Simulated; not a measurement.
Al2B2: results and run times by method

Al2B2 has 4 atoms, and is taken here as neutral and with spin multiplicity 3, which need not be its ground state. A run at the CCSD(T)/def2-TZVPP level (146 basis functions) needed 34 s, on 2 threads of an Arm Neoverse V2, building on an earlier run.

Neighbour distances: Al–B 2.05 to 2.22 Å, B–B 1.54 Å. Single points, run with an electronic-structure code. Settings: unrestricted; no search from other starts. Each run used 2 threads of an Arm Neoverse V2.

Method        Basis                       Energy (hartree)  Correlation energy (hartree)  Wall time  Notes
PBE-D4        def2-TZVP (136 functions)   −534.07035        –                             3.0 s      started from an earlier run
revPBE-D4     def2-TZVP (136 functions)   −534.31252        –                             3.2 s      started from an earlier run
r²SCAN-D4     def2-TZVP (136 functions)   −534.32218        –                             7.5 s      started from an earlier run
HF            STO-3G (28 functions)       −526.43581        –                             0.20 s
B3LYP-D4      def2-TZVP (136 functions)   −534.45443        –                             3.8 s      started from an earlier run
CAM-B3LYP-D4  def2-TZVP (136 functions)   −534.35823        –                             6.0 s      started from an earlier run
PBE0-D4       def2-TZVP (136 functions)   −534.11108        –                             3.7 s      started from an earlier run
MP2           def2-TZVP (136 functions)   −533.32502        −0.28801                      6.0 s      12 frozen orbitals; started from an earlier run
RPA@PBE       def2-TZVP (136 functions)   −533.55093        −0.55718                      3.8 s      12 frozen orbitals; started from an earlier run
CCSD(T)       def2-TZVPP (146 functions)  −533.38786        −0.35072                      34 s       12 frozen orbitals; started from an earlier run

No ratio to PBE-D4/def2-TZVP is drawn for the higher levels, because of different settings or a start from an earlier run. ⟨S²⟩ of the unrestricted determinant reaches 2.43, against 2.00 for a pure spin state. The T1 diagnostic reaches 0.075, so coupled cluster is less dependable here than usual.

The CCSD(T)/def2-TZVPP run was launched with:
    dft run in.yaml --threads 2 --pin off --events-out ev --progress --plain --max-ram 4352MiB

Each time is the wall time of a single run on a shared host, where other jobs can slow it. The program was a development build of December 2026, and later builds may differ in speed. The results hold for the settings shown, and need not be converged.
